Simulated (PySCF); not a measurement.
Timings for C5H4F2: B97-D, BHandHLYP and more

C5H4F2 (SMILES C#CC(=CF)CF) has 11 atoms, and is taken here as neutral and with spin multiplicity 1. An NMR calculation at the BHandHLYP/pcSseg-1 level (139 basis functions) took 11 s in PySCF, on 1 thread of an Arm Neoverse V1. Every run below took under a minute.

Neighbour distances: C–F 1.32 to 1.37 Å, C–C 1.21 to 1.50 Å, C–H 1.07 to 1.10 Å. NMR calculations, computed with PySCF 2.14.0 (with in-house routines). Settings: pcSseg-1 (139 functions); density fitting. Each run used 1 thread of an Arm Neoverse V1.

Method     Mean C shielding (ppm)  Mean H shielding (ppm)  HOMO–LUMO gap (eV)  Wall time
B97-D      77.6                    26.32                   4.17                17 s
BP86       74.5                    26.14                   4.14                16 s
BHandHLYP  79.0                    26.41                   8.23                11 s
WP04       68.6                    26.65                   5.15                11 s
ωB97X-D    79.1                    26.34                   9.74                14 s

With matching settings and hardware, ωB97X-D took about 0.82 times as long as B97-D. A ratio under one can come from fewer iterations or a quieter host.

Times are wall-clock times, each measured once on a shared host, where other jobs can slow it. Results belong to these settings; their convergence is not shown here.
